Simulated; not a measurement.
How long does MP2 take for B8N?

B8N has 9 atoms, and is taken here with a charge of +1 and with spin multiplicity 3, which need not be its ground state. A run at the MP2/def2-TZVP level (279 basis functions) finished in 10 s, on 4 threads of an Intel Xeon Platinum 8488C (Sapphire Rapids), building on an earlier run. Every run below took under a minute.

Neighbour distances: B–N 1.33 Å, B–B 1.54 to 2.06 Å. Single points, computed with an electronic-structure code. Settings: unrestricted; no search from other starts. Each one ran with 4 threads of an Intel Xeon Platinum 8488C (Sapphire Rapids).

Method        Basis                      Energy (hartree)  Correlation energy (hartree)  Wall time  Notes
PBE-D4        def2-TZVP (279 functions)  −252.80121        –                             3.8 s      started from an earlier run
r²SCAN-D4     def2-TZVP (279 functions)  −253.01052        –                             7.0 s      started from an earlier run
HF            6-31G (81 functions)       −251.30460        –                             0.85 s
CAM-B3LYP-D4  def2-TZVP (279 functions)  −252.96383        –                             10 s       started from an earlier run
PBE0-D4       def2-TZVP (279 functions)  −252.82248        –                             7.5 s      started from an earlier run
ωB97X-V       def2-TZVP (279 functions)  −253.06755        –                             31 s       started from an earlier run
MP2           def2-TZVP (279 functions)  −252.38357        −0.87245                      10 s       9 frozen orbitals; started from an earlier run

No ratio to PBE-D4/def2-TZVP is drawn for the higher levels, because of a start from an earlier run. ⟨S²⟩ of the unrestricted determinant reaches 2.23, against 2.00 for a pure spin state.

The MP2/def2-TZVP run was launched with:
    dft run in.yaml --threads 4 --pin off --events-out ev --progress --plain --max-ram 4787MiB

Times are wall-clock times, each measured once on a host shared with other jobs, which makes it rough. The program was a development build of December 2026, and later builds may differ in speed. Results belong to these settings; their convergence is not shown here.
